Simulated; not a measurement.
MoRh: results and run times by method

The system is a crystal of composition MoRh. A run at the r²SCAN level (2 atoms, 16×16×12 k mesh) took 25 s, on 1 thread of an Intel Xeon at 2.7 GHz. Every run below took under a minute.

Cell: 2 atoms, space group P4/mmm, edges of 2.743, 2.743 and 3.917 Å, angles of 90°, 14.74 Å³ per atom. Single points with forces and stress, run with an electronic-structure code. Settings: a 16×16×12 k mesh; no spin polarisation. Hardware for each run: 1 thread of an Intel Xeon at 2.7 GHz.

Method  Basis        Gap (eV)  Pressure (GPa)  Wall time  Notes
PBE     PAW, 420 eV  none      0.0             40 s       also bands on a path, DOS, Bader charges, populations and fields on a grid
r²SCAN  PAW, 500 eV  none      −4.8            25 s

No ratio is drawn from the two times, since the runs differ in settings.

The r²SCAN run was launched with:
    dft run input.yaml --threads 1 --pin off --max-ram 2560MiB --backend cpu --events-out ev --progress --plain --runs-dir out

Times are wall-clock times, each measured once on a shared host, where other jobs can slow it. The times of the program are those of a development build of December 2026. The results hold for the settings shown, and need not be converged.
